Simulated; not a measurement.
# C3H6ClFO at 11 levels of theory: results, times and hardware

C3H6ClFO (SMILES CC(O)(Cl)CF) has 12 atoms, and is taken here as neutral and with spin multiplicity 1. A run at the CCSD(T)/def2-TZVPP level (281 basis functions) took 90 s, on 4 threads of an Intel Xeon 6975P-C (Granite Rapids). Every run below took under five minutes.

Neighbour distances include: C–Cl 1.84 Å, C–F 1.38 Å, C–O 1.37 Å, C–C 1.51 to 1.52 Å. Single points, run with an electronic-structure code. Each one ran with 4 threads of an Intel Xeon 6975P-C (Granite Rapids).

| Method | Basis | Energy (hartree) | Correlation energy (hartree) | HOMO–LUMO gap (eV) | Dipole (D) | Wall time | Notes |
| --- | --- | --- | --- | --- | --- | --- | --- |
| BLYP-D4 | def2-TZVPP (281 functions) | −753.27025 | – | 6.33 | – | 1.4 s |  |
| revPBE-D4 | def2-TZVPP (281 functions) | −753.18777 | – | 6.40 | – | 1.4 s |  |
| B97M-V | def2-TZVPP (281 functions) | −753.16301 | – | 7.20 | – | 4.9 s |  |
| r²SCAN-D4 | def2-TZVPP (281 functions) | −753.16257 | – | 7.00 | 2.39 | 2.9 s | also forces |
| HSE06-D4 | def2-TZVPP (281 functions) | −752.85551 | – | 8.20 | – | 2.4 s |  |
| PBE0-D4 | def2-TZVPP (281 functions) | −752.87815 | – | 9.00 | – | 2.2 s |  |
| r²SCAN0-D4 | def2-TZVPP (281 functions) | −753.12353 | – | 9.40 | – | 3.1 s |  |
| PBE-QIDH | def2-TZVPP (281 functions) | −752.74972 | – | – | – | 4.2 s | 10 frozen orbitals |
| MP2 | def2-QZVPP (535 functions) | −752.34918 | −1.29085 | – | – | 19 s | 10 frozen orbitals |
| RPA@PBE | def2-TZVPP (281 functions) | −752.85790 | −1.89432 | – | – | 4.2 s | 10 frozen orbitals |
| CCSD(T) | def2-TZVPP (281 functions) | −752.31699 | −1.28449 | – | – | 90 s | 10 frozen orbitals |

With matching settings and hardware, PBE-QIDH/def2-TZVPP took about 3.0 times as long as BLYP-D4/def2-TZVPP, RPA@PBE/def2-TZVPP about 3.0 times and CCSD(T)/def2-TZVPP about 64 times. No ratio to BLYP-D4/def2-TZVPP is drawn for r²SCAN-D4/def2-TZVPP or MP2/def2-QZVPP, since the runs differ in settings.

The CCSD(T)/def2-TZVPP run was launched with `dft run in.yaml --threads 4 --pin off --events-out ev --progress --plain --max-ram 10444MiB`.

Each time is the wall time of a single run on a shared host, where other jobs can slow it. The times of the program are those of a development build of December 2026. Unless noted, its times include a search for a lower state from other starts. Results belong to these settings; their convergence is not shown here.
